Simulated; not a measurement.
CH3FN: results and run times by method

CH3FN (SMILES [NH3+][C]F) has 6 atoms, and is taken here with a charge of +1 and with spin multiplicity 1. A run at the CCSD(T)/def2-TZVPP level (135 basis functions) took 21 s, on 1 thread of an Arm Neoverse V1. Every run below took under a minute.

Neighbour distances: C–F 1.25 Å, C–N 1.60 Å, N–H 1.03 Å. Single points, computed with an electronic-structure code. Each run used 1 thread of an Arm Neoverse V1.

Method   Basis                       Energy (hartree)  Correlation energy (hartree)  HOMO–LUMO gap (eV)  Wall time  Notes
PBE0     def2-TZVPD (141 functions)  −193.97917        –                             5.62                3.3 s      also forces
CCSD(T)  def2-TZVPP (135 functions)  −193.85326        −0.63704                      –                   21 s       3 frozen orbitals

No cost ratio is given, since the runs differ in settings.

Another geometry was used too. Neighbour distances: C–F 1.26 Å, C–N 1.46 Å, N–H 1.04 Å. Single point, run with an electronic-structure code. Settings: def2-SVP (57 functions); no search from other starts. r²SCAN-D4 took 1.1 s on 1 thread of an Arm Neoverse V1. Result: energy −193.84837 hartree.

The CCSD(T)/def2-TZVPP run was launched with:
    dft run input.yaml --threads 1 --pin off --max-ram 2610MiB --events-out events.jsonl --progress --plain --runs-dir runs

Each time is the wall time of a single run on a host shared with other jobs, which makes it rough. The program was a development build of December 2026, and later builds may differ in speed. Unless noted, its times include a search for a lower state from other starts. The results hold for the settings shown, and need not be converged.
